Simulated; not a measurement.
# The cost of calculations on SiHSe

SiHSe has 3 atoms, and is taken here as neutral and with spin multiplicity 6, which need not be its ground state. A run at the CCSDT(Q)/cc-pVDZ level (50 basis functions) took 38 s, on 1 thread of an AMD EPYC.

Neighbour distances: Si–Se 2.31 Å, Si–H 1.50 Å. Single points, run with an electronic-structure code.

| Method | Basis | Energy (hartree) | Correlation energy (hartree) | Dipole (D) | Wall time | Hardware | Notes |
| --- | --- | --- | --- | --- | --- | --- | --- |
| BLYP | cc-pVDZ (50 functions) | −2691.34481 | – | – | 7.5 s | 1 thread, AMD EPYC | unrestricted |
| PBE | cc-pVDZ (50 functions) | −2690.80970 | – | – | 7.5 s | 1 thread, AMD EPYC | unrestricted |
| r²SCAN | cc-pVDZ (50 functions) | −2691.28412 | – | 3.45 | 20 s | 1 thread, AMD EPYC | unrestricted; also forces |
| HF | cc-pVDZ (50 functions) | −2689.09499 | – | – | 3.0 s | 1 thread, AMD EPYC | unrestricted |
| B3LYP | cc-pVDZ (50 functions) | −2691.36516 | – | – | 6.0 s | 1 thread, AMD EPYC | unrestricted |
| PBE0 | cc-pVDZ (50 functions) | −2690.91700 | – | 3.49 | 7.0 s | 1 thread, AMD EPYC | unrestricted; also forces |
| ωB97M-V | cc-pVDZ (50 functions) | −2691.15032 | – | 3.54 | 27 s | 1 thread, AMD EPYC | unrestricted; also forces |
| B2PLYP | cc-pVDZ (50 functions) | −2690.75985 | – | – | 6.5 s | 1 thread, AMD EPYC | 19 frozen orbitals; unrestricted |
| MP2 | cc-pVDZ (50 functions) | −2689.24696 | −0.15197 | – | 10 s | 1 thread, AMD EPYC | 14 frozen orbitals; unrestricted; also forces |
| RPA@PBE | cc-pVDZ (50 functions) | −2689.35508 | −0.28389 | – | 13 s | 1 thread, AMD EPYC | 19 frozen orbitals; unrestricted |
| CCSD(T) | cc-pVDZ (50 functions) | −2689.26792 | −0.17293 | – | 18 s | 1 thread, AMD EPYC | 19 frozen orbitals; unrestricted; also forces |
| CCSD(T) | def2-TZVPP (104 functions) | −2689.36303 | −0.23386 | – | 9.5 s | 1 × NVIDIA H100 + 2 threads, AMD EPYC 7R13 (Zen 3) | 19 frozen orbitals; restricted open-shell |
| CCSDT | STO-3G (28 functions) | −2659.43200 | −0.02421 | – | 40 s | 1 thread, AMD EPYC | no frozen orbitals; restricted open-shell |
| CCSDT(Q) | cc-pVDZ (50 functions) | −2689.26905 | −0.17405 | – | 38 s | 1 thread, AMD EPYC | 19 frozen orbitals; unrestricted |

No ratio to PBE/cc-pVDZ is drawn for the higher levels, because of different hardware or settings or searches for a lower state. CCSDT(Q)/cc-pVDZ lies 1.13 millihartree below CCSD(T)/cc-pVDZ.

The CCSDT(Q)/cc-pVDZ run was launched with `dft run in.yaml --threads 1 --pin off --events-out ev --progress --plain --max-ram 2393MiB`.

Each time is the wall time of a single run on a shared host, where other jobs can slow it. Other jobs may have used the GPU too. The times of the program are those of a development build of December 2026. Unless noted, its times include a search for a lower state from other starts. Results belong to these settings; their convergence is not shown here.
